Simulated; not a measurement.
# What PBE and r²SCAN cost for Ba4Sc2P

The system is a crystal of composition Ba4Sc2P. A run at the r²SCAN level (7 atoms, 8×4×4 k mesh) finished in 2.1 min, on 1 thread of an Arm Neoverse V2. Every run below took under five minutes.

Cell: 7 atoms, space group Pmm2, edges of 3.939, 7.376 and 9.648 Å, angles of 90°, 40.05 Å³ per atom. Single points with forces and stress, computed with an electronic-structure code. Settings: an 8×4×4 k mesh; no spin polarisation. Each run used 1 thread of an Arm Neoverse V2.

| Method | Basis | Gap (eV) | Pressure (GPa) | Largest force (eV/Å) | Wall time | Notes |
| --- | --- | --- | --- | --- | --- | --- |
| PBE | PAW, 420 eV | none | 0.0 | 0.001 | 3.1 min | also DOS, populations and fields on a grid |
| r²SCAN | PAW, 500 eV | none | 0.1 | 0.077 | 2.1 min |  |

No cost ratio is given, since the runs differ in settings.

The r²SCAN run was launched with `dft run input.yaml --threads 1 --pin off --max-ram 2560MiB --backend cpu --events-out ev --progress --plain --runs-dir out`.

Each time is the wall time of a single run on a host shared with other jobs, which makes it rough. The times of the program are those of a development build of December 2026. Results belong to these settings; their convergence is not shown here.
